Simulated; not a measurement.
# The cost of calculations on AlNH3S2F

AlNH3S2F has 8 atoms, and is taken here with a charge of −1 and with spin multiplicity 2. A run at the B2GP-PLYP/def2-TZVPD level (239 basis functions) needed 90 s, on 4 threads of an Intel Xeon at 2.8 GHz. Every run below took under five minutes.

Neighbour distances include: S–S 2.10 Å, Al–S 2.21 to 2.47 Å, Al–F 1.65 Å, Al–N 1.76 Å. Single points with forces, run with an electronic-structure code. Settings: unrestricted. Each one ran with 4 threads of an Intel Xeon at 2.8 GHz.
- r²SCAN50 (aug-pcseg-2, 311 functions): 2.1 min; energy −1195.28600 hartree
- B2GP-PLYP (def2-TZVPD, 239 functions; 17 frozen orbitals): 90 s; energy −1194.87164 hartree

No ratio is drawn from the two times, since the runs differ in settings.

The B2GP-PLYP/def2-TZVPD run was launched with `dft run in.yaml --threads 4 --pin off --events-out ev --progress --plain --max-ram 10444MiB`.

Each time is the wall time of a single run on a shared host, where other jobs can slow it. The program was a development build of December 2026, and later builds may differ in speed. Unless noted, its times include a search for a lower state from other starts. Results belong to these settings; their convergence is not shown here.
